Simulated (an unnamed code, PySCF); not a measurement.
# How long does PBE0 take for C6H7OP?

C6H7OP (SMILES C=CC1=C[PH](=O)C=C1) has 15 atoms, and is taken here as neutral and with spin multiplicity 1. An NMR calculation at the PBE0/pcSseg-1 level (178 basis functions) needed 23 s in PySCF, on 1 thread of an Arm Neoverse V2.

Neighbour distances include: P–O 1.46 Å, C–P 1.80 to 1.81 Å, C–C 1.33 to 1.47 Å, P–H 1.40 Å. Single points, computed with the unnamed code. Each one ran with 4 threads of an Arm Neoverse V1.
- r²SCAN-D4 (def2-SVP, 151 functions; no search from other starts): energy −648.83395 hartree
- HF (STO-3G, 51 functions): energy −639.03643 hartree

Neighbour distances include: P–O 1.46 Å, C–P 1.80 to 1.81 Å, C–C 1.33 to 1.47 Å, P–H 1.40 Å. NMR calculation with field gradients and a triplet excitation, run with PySCF 2.14.0 (with in-house routines). Settings: pcSseg-1 (178 functions); density fitting. PBE0 took 23 s on 1 thread of an Arm Neoverse V2. Result: mean C shielding 46.7 ppm, mean H shielding 25.09 ppm, HOMO–LUMO gap 4.71 eV.

The r²SCAN-D4/def2-SVP run was launched with `dft run input.yaml --threads 4 --pin off --max-ram 7830MiB --events-out events.jsonl --progress --plain --runs-dir runs`.

Each time is the wall time of a single run on a host shared with other jobs, which makes it rough. The unnamed code was a development build of December 2026. The results hold for the settings shown, and need not be converged.
